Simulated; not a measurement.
# How long does PBE0 take for C13H14OS?

C13H14OS has 29 atoms, and is taken here with a charge of +1 and with spin multiplicity 2. A run at the PBE0-D4/def2-SVP level (284 basis functions) finished in 34 s, on 4 threads of an Arm Neoverse V2. Every run below took under a minute.

Neighbour distances include: S–O 1.94 Å, C–S 1.80 to 1.92 Å, C–C 1.39 to 1.40 Å, O–H 0.97 Å. Single points, computed with an electronic-structure code. Settings: def2-SVP (284 functions); unrestricted; no search from other starts. Each one ran with 4 threads of an Arm Neoverse V2.

| Method | Energy (hartree) | Wall time | Notes |
| --- | --- | --- | --- |
| PBE-D4 | −975.45362 | 15 s | started from an earlier run |
| PBE0-D4 | −975.52512 | 34 s |  |

No ratio is drawn from the two times, since the runs differ in settings.

The PBE0-D4 run was launched with `dft run in.yaml --threads 4 --pin off --events-out ev --progress --plain --max-ram 6963MiB`.

Times are wall-clock times, each measured once on a shared host, where other jobs can slow it. The times of the program are those of a development build of December 2026. The results hold for the settings shown, and need not be converged.
